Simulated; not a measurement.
# Timings for C4H6N2Se: r²SCAN, CCSD(T) and more

C4H6N2Se (SMILES C[Se]c1ncc[nH]1) has 13 atoms, and is taken here as neutral and with spin multiplicity 1. A run at the CCSD(T)/def2-SVP level (146 basis functions) finished in 44 s, on 4 threads of an Arm Neoverse V1. Every run below took under a minute.

Neighbour distances include: C–Se 1.89 to 1.94 Å, C–N 1.31 to 1.38 Å, C–C 1.37 Å, N–H 1.01 Å. Single points, run with an electronic-structure code. Each run used 4 threads of an Arm Neoverse V1.
- MP2 (def2-TZVPP, 318 functions; 15 frozen orbitals): 10 s; energy −2665.11509 hartree, correlation energy −1.32699 hartree
- CCSD(T) (def2-SVP, 146 functions; 15 frozen orbitals): 44 s; energy −2664.36573 hartree, correlation energy −1.17361 hartree

No cost ratio is given, since the runs differ in settings.

Another geometry was used too. Neighbour distances include: C–Se 1.88 to 1.94 Å, C–N 1.30 to 1.37 Å, C–C 1.36 Å, N–H 1.01 Å. Single point, computed with an electronic-structure code. Settings: def2-SVP (146 functions); no search from other starts. r²SCAN-D4 took 2.1 s on 4 threads of an Arm Neoverse V1. Result: energy −2666.44128 hartree.

The CCSD(T)/def2-SVP run was launched with `dft run input.yaml --threads 4 --pin off --max-ram 7830MiB --events-out events.jsonl --progress --plain --runs-dir runs`.

Times are wall-clock times, each measured once on a host shared with other jobs, which makes it rough. The program was a development build of December 2026, and later builds may differ in speed. Unless noted, its times include a search for a lower state from other starts. The results hold for the settings shown, and need not be converged.
